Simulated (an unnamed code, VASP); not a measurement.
The cost of calculations on AlO

The system is a crystal of composition AlO. A relaxation of cell and atoms at the r²SCAN level (4 atoms, 18×18×8 k mesh) took 8.7 min in the unnamed code, on 1 thread of a virtual AMD Turin (Zen 5).

Starting cell: 4 atoms, space group P6_3mc, edges of 2.912, 2.912 and 5.990 Å, angles of 90°, 90° and 120°, 11.00 Å³ per atom. Relaxation of cell and atoms, run with the unnamed code. Settings: plane waves to 500 eV with PAW; an 18×18×8 k mesh; no spin polarisation. r²SCAN took 8.7 min on 1 thread of a virtual AMD Turin (Zen 5). Result: relaxed volume 18.17 Å³/atom, no gap.

Starting cell: 4 atoms, space group P6_3mc, edges of 2.940, 2.940 and 9.803 Å, angles of 90°, 90° and 120°, 18.34 Å³ per atom. Relaxation of cell and atoms, computed with VASP 6.6.1. Settings: plane waves to 600 eV with PAW (Al, O); an 18×18×6 k mesh; no spin polarisation; PBE. Result: relaxed volume 19.57 Å³/atom, no gap.

The r²SCAN run was launched with:
    dft run input.yaml --threads 1 --pin off --max-ram 2560MiB --backend cpu --events-out ev --progress --plain --runs-dir out

Each time is the wall time of a single run on a host shared with other jobs, which makes it rough. The times of the unnamed code are those of a development build of December 2026. The results hold for the settings shown, and need not be converged.
